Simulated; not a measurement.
# Timings for Bi3Te2: PBE, CCSD(T) and more

Bi3Te2 has 5 atoms, and is taken here with a charge of −1 and with spin multiplicity 1. A run at the CCSD(T)/def2-SVPD level (166 basis functions) took 70 s, on 4 threads of an Intel Xeon 6975P-C (Granite Rapids), building on an earlier run. Every run below took under five minutes.

Neighbour distances: Bi–Bi 3.00 to 3.38 Å, Bi–Te 3.00 Å. Single points, run with an electronic-structure code. Settings: no search from other starts; core potential; started from an earlier run. Each one ran with 4 threads of an Intel Xeon 6975P-C (Granite Rapids).

| Method | Basis | Energy (hartree) | Correlation energy (hartree) | HOMO–LUMO gap (eV) | Wall time | Notes |
| --- | --- | --- | --- | --- | --- | --- |
| PBE-D4 | def2-TZVPD (286 functions) | −1180.33441 | – | 0.58 | 3.9 s | also forces |
| revPBE-D4 | def2-TZVPD (286 functions) | −1180.58002 | – | 0.59 | 2.7 s |  |
| r²SCAN-D4 | def2-TZVPD (286 functions) | −1180.74686 | – | 0.81 | 6.0 s |  |
| CAM-B3LYP-D4 | def2-TZVPD (286 functions) | −1180.12562 | – | 3.52 | 9.0 s |  |
| PBE0-D4 | def2-TZVPD (286 functions) | −1180.27626 | – | 1.82 | 8.5 s |  |
| r²SCAN0-D4 | def2-TZVPD (286 functions) | −1180.51366 | – | 1.98 | 9.0 s |  |
| MP2 | def2-TZVPD (286 functions) | −1177.15385 | −2.25774 | – | 11 s | 20 frozen orbitals |
| CCSD(T) | def2-SVPD (166 functions) | −1175.53013 | −0.67135 | – | 70 s | 20 frozen orbitals |

No ratio to PBE-D4/def2-TZVPD is drawn for the higher levels, since the runs differ in settings.

The CCSD(T)/def2-SVPD run was launched with `dft run in.yaml --threads 4 --pin off --events-out ev --progress --plain --max-ram 4787MiB`.

Times are wall-clock times, each measured once on a shared host, where other jobs can slow it. The times of the program are those of a development build of December 2026. The results hold for the settings shown, and need not be converged.
